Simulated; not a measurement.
# ZnSnO3 at 2 levels of theory: results, times and hardware

The system is a crystal of composition ZnSnO3. A run at the r²SCAN level (5 atoms, 6×6×6 k mesh) finished in 4.6 s, on 2 threads of an AMD EPYC 7R13 (Zen 3). Every run below took under a minute.

Cell: 5 atoms, space group Pm-3m, edges of 3.973 Å, angles of 90°, 12.54 Å³ per atom. Single points with forces, stress and bands on a path, run with an electronic-structure code. Settings: a 6×6×6 k mesh; no spin polarisation. Each one ran with 2 threads of an AMD EPYC 7R13 (Zen 3).
- PBE (plane waves to 420 eV with PAW): 3.0 s; no gap, pressure 6.4 GPa
- r²SCAN (plane waves to 500 eV with PAW): 4.6 s; no gap, pressure 0.0 GPa

No cost ratio is given, since the runs differ in settings.

Starting cell: 5 atoms, space group Pm-3m, edges of 4.025 Å, angles of 90°, 13.04 Å³ per atom. Relaxation of cell and atoms, computed with an electronic-structure code. Further output: fields on a grid. Settings: plane waves to 500 eV with PAW; a 6×6×6 k mesh; no spin polarisation. r²SCAN took 16 s on 2 threads of an AMD EPYC 7R13 (Zen 3). Result: relaxed volume 12.54 Å³/atom, no gap.

The r²SCAN (single point) run was launched with `dft run input.yaml --threads 2 --pin off --max-ram 29491MiB --backend cpu --events-out ev --progress --plain --runs-dir out`.

Times are wall-clock times, each measured once on a host shared with other jobs, which makes it rough. The times of the program are those of a development build of December 2026. Results belong to these settings; their convergence is not shown here.
